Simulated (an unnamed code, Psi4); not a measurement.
# The cost of calculations on TiH2S2Cl2

TiH2S2Cl2 (SMILES [SH][Ti]([SH])([Cl])[Cl]) has 7 atoms, and is taken here as neutral and with spin multiplicity 1. A run at the CCSD(T)/def2-TZVPP level (260 basis functions) needed 4.9 min in the unnamed code, on 4 threads of an Arm Neoverse V1. Every run below took under ten minutes.

Neighbour distances: Ti–Cl 2.17 to 2.18 Å, Ti–S 2.25 to 2.26 Å, S–H 1.35 Å. Single points, computed with the unnamed code. Each run used 4 threads of an Arm Neoverse V1.

| Method | Basis | Energy (hartree) | Correlation energy (hartree) | HOMO–LUMO gap (eV) | Dipole (D) | Wall time | Notes |
| --- | --- | --- | --- | --- | --- | --- | --- |
| LDA | def2-TZVPP (260 functions) | −2560.00490 | – | 2.61 | – | 1.8 s |  |
| BLYP-D4 | def2-TZVPP (260 functions) | −2567.79132 | – | 2.64 | – | 3.3 s |  |
| B97M-V | def2-TZVPP (260 functions) | −2567.09252 | – | 3.10 | – | 14 s |  |
| r²SCAN-D4 | def2-TZVPP (260 functions) | −2567.61109 | – | 3.01 | 0.87 | 9.0 s | also forces |
| HSE06-D4 | def2-TZVPP (260 functions) | −2566.91892 | – | 3.99 | – | 7.0 s |  |
| PBE0-D4 | def2-TZVPP (260 functions) | −2566.95725 | – | 4.76 | – | 6.5 s |  |
| ωB97X-V | def2-TZVPP (260 functions) | −2567.33606 | – | 9.15 | – | 15 s |  |
| B2PLYP | def2-TZVPP (260 functions) | −2567.06532 | – | – | – | 9.5 s | 25 frozen orbitals |
| MP2 | def2-QZVPP (433 functions) | −2565.23683 | −1.29390 | – | – | 24 s | 25 frozen orbitals |
| RPA@PBE | def2-TZVPP (260 functions) | −2565.67323 | −1.91172 | – | – | 7.5 s | 25 frozen orbitals |
| CCSD(T) | def2-TZVPP (260 functions) | −2565.18387 | −1.30408 | – | – | 4.9 min | 25 frozen orbitals |

On like hardware and at like settings, B2PLYP/def2-TZVPP took about 5.3 times as long as LDA/def2-TZVPP, RPA@PBE/def2-TZVPP about 4.2 times and CCSD(T)/def2-TZVPP about 160 times. No ratio to LDA/def2-TZVPP is drawn for r²SCAN-D4/def2-TZVPP or MP2/def2-QZVPP, since the runs differ in settings.

Another geometry was used too. Neighbour distances: Ti–Cl 2.17 Å, Ti–S 2.26 Å, S–H 1.35 Å. Single points, run with the unnamed code.

| Method | Basis | Energy (hartree) | Correlation energy (hartree) | HOMO–LUMO gap (eV) | Dipole (D) | Wall time | Hardware | Notes |
| --- | --- | --- | --- | --- | --- | --- | --- | --- |
| PBE-D4 | def2-TZVPP (260 functions) | −2566.82340 | – | 2.35 | 1.16 | 6.0 s | 2 threads, AMD EPYC 7R13 (Zen 3) | also forces |
| MP2 | def2-QZVPP (433 functions) | −2565.23583 | −1.29267 | – | – | 20 s | 1 × NVIDIA H100 + 2 threads, AMD EPYC 7R13 (Zen 3) | 25 frozen orbitals |
| CCSD(T) | def2-TZVPP (260 functions) | −2565.18317 | −1.30311 | – | – | 24 s | 1 × NVIDIA H100 + 2 threads, AMD EPYC 7R13 (Zen 3) | 25 frozen orbitals |

No ratio to PBE-D4/def2-TZVPP is drawn for MP2/def2-QZVPP or CCSD(T)/def2-TZVPP, since the runs differ in hardware and settings. A busy host probably lengthened the runs of MP2/def2-QZVPP and CCSD(T)/def2-TZVPP.

Neighbour distances at the start: Ti–Cl 2.11 Å, Ti–S 2.30 Å, S–H 1.34 Å. Geometry optimisation, run with the unnamed code. Settings: def2-TZVP (205 functions). PBE0-D4 took 51 s on one NVIDIA H100 GPU and 2 threads of an AMD EPYC 7R13 (Zen 3). Result: energy −2566.95243 hartree, dipole 1.32 D.

A busy host probably lengthened the run of PBE0-D4.

Another geometry was used too. Neighbour distances: Ti–Cl 2.18 Å, Ti–S 2.26 Å, S–H 1.35 Å. Single points, run with Psi4 1.11. Settings: density fitting. Each run used 2 threads of an Intel Xeon Platinum 8259CL (Cascade Lake).

| Method | Basis | Energy (hartree) | Correlation energy (hartree) | HOMO–LUMO gap (eV) | Dipole (D) | Notes |
| --- | --- | --- | --- | --- | --- | --- |
| PBE-D4 | def2-TZVPP (260 functions) | −2566.82269 | – | 2.50 | 0.07 |  |
| r²SCAN-D4 | def2-TZVPP (260 functions) | −2567.60968 | – | 2.85 | 0.07 |  |
| ωB97M-V | def2-TZVPP (260 functions) | −2567.57134 | – | 8.90 | 0.07 |  |
| MP2 | def2-QZVPP (433 functions) | −2565.23451 | −1.29277 | – | – | 25 frozen orbitals; density fitting for correlation |

No ratio to PBE-D4/def2-TZVPP is drawn for r²SCAN-D4/def2-TZVPP, ωB97M-V/def2-TZVPP or MP2/def2-QZVPP, since the runs differ in settings.

The CCSD(T)/def2-TZVPP (CPU) run was launched with `dft run in.yaml --threads 4 --pin off --events-out ev --progress --plain --max-ram 10444MiB`.

Times are wall-clock times, each measured once on a host shared with other jobs, which makes it rough. Other jobs may have used the GPU too. The times of the unnamed code are those of a development build of December 2026. Unless noted, its times include a search for a lower state from other starts. The results hold for the settings shown, and need not be converged.
